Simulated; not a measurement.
# How long does r²SCAN take for AlGeHOCl?

AlGeHOCl (SMILES [OH][Al]1<-[Cl][Ge]1) has 5 atoms, and is taken here as neutral and with spin multiplicity 2. A run at the r²SCAN-D4/def2-SVP level (87 basis functions) finished in 6.0 s, on 1 thread of an Intel Xeon at 2.7 GHz. Every run below took under ten seconds.

Neighbour distances include: Ge–Cl 2.49 Å, Al–Ge 2.39 Å, Al–Cl 2.31 Å, Al–O 1.65 Å. Single points, computed with an electronic-structure code. Settings: unrestricted. Each one ran with 1 thread of an Intel Xeon at 2.7 GHz.
- r²SCAN-D4 (def2-SVP, 87 functions; no search from other starts): 6.0 s; energy −2854.89821 hartree
- HF (STO-3G, 42 functions): 0.83 s; energy −2819.78685 hartree

No ratio is drawn from the two times, since the runs differ in settings.

The r²SCAN-D4/def2-SVP run was launched with `dft run input.yaml --threads 1 --pin off --max-ram 2610MiB --events-out events.jsonl --progress --plain --runs-dir runs`.

Times are wall-clock times, each measured once on a shared host, where other jobs can slow it. The times of the program are those of a development build of December 2026. Unless noted, its times include a search for a lower state from other starts. The results hold for the settings shown, and need not be converged.
